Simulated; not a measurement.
Timings for Ge2N: HF and CCSD(T)

Ge2N has 3 atoms, and is taken here with a charge of +1 and with spin multiplicity 5, which need not be its ground state. A run at the CCSD(T)/cc-pVDZ level (68 basis functions) needed 45 s, on 1 thread of an Arm Neoverse V2. Every run below took under a minute.

Neighbour distances: Ge–Ge 2.36 Å, Ge–N 1.76 Å. Single points, computed with an electronic-structure code. Settings: cc-pVDZ (68 functions). Each one ran with 1 thread of an Arm Neoverse V2.

Method   Energy (hartree)  Correlation energy (hartree)  Wall time  Notes
HF       −4204.73241       –                             8.5 s      unrestricted
CCSD(T)  −4204.98514       −0.26300                      45 s       29 frozen orbitals; restricted open-shell

No cost ratio is given, since the runs differ in settings.

The CCSD(T) run was launched with:
    dft run in.yaml --threads 1 --pin off --events-out ev --progress --plain --max-ram 2393MiB

Each time is the wall time of a single run on a host shared with other jobs, which makes it rough. The program was a development build of December 2026, and later builds may differ in speed. Unless noted, its times include a search for a lower state from other starts. Results belong to these settings; their convergence is not shown here.
